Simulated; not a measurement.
The cost of calculations on Ba5Sr22Ti27O81

The system is a periodic cell of composition Ba5Sr22Ti27O81. A run at the HSE06 level (135 atoms, 1×1×1 k mesh) needed 65 s, on one NVIDIA GB200 GPU and 8 threads of an Arm Neoverse V2. Every run below took under five minutes.

Cell: 135 atoms, space group P1, edges of 11.714 Å, angles of 90°, 11.91 Å³ per atom. Single point with forces, populations and analysis of states, computed with an electronic-structure code. Settings: plane waves to 420 eV with PAW; a 1×1×1 k mesh; no spin polarisation. HSE06 took 65 s on one NVIDIA GB200 GPU and 8 threads of an Arm Neoverse V2. Result: gap 3.58 eV, largest force 0.030 eV/Å.

Starting cell: 135 atoms, space group P1, edges of 11.719 Å, angles of 90°, 11.92 Å³ per atom. Relaxation of the atoms and part of the cell, run with an electronic-structure code. Further output: populations. Settings: plane waves to 420 eV with PAW; a 1×1×1 shifted k mesh; no spin polarisation. PBEsol took 6.6 s on one NVIDIA GB200 GPU and 8 threads of an Arm Neoverse V2. Result: relaxed volume 11.91 Å³/atom, gap 2.75 eV.

The HSE06 run was launched with:
    dft run in.yaml --threads 8 --pin off --max-ram 118750MiB --runs-dir r --events-out ev --progress --plain --backend cuda --devices 0, --max-vram 170GiB

Each time is the wall time of a single run on a shared host, where other jobs can slow it. Other jobs may have used the GPU too. The times of the program are those of a development build of December 2026. Gaps are read on the k mesh, which can miss the band edges. The results hold for the settings shown, and need not be converged.
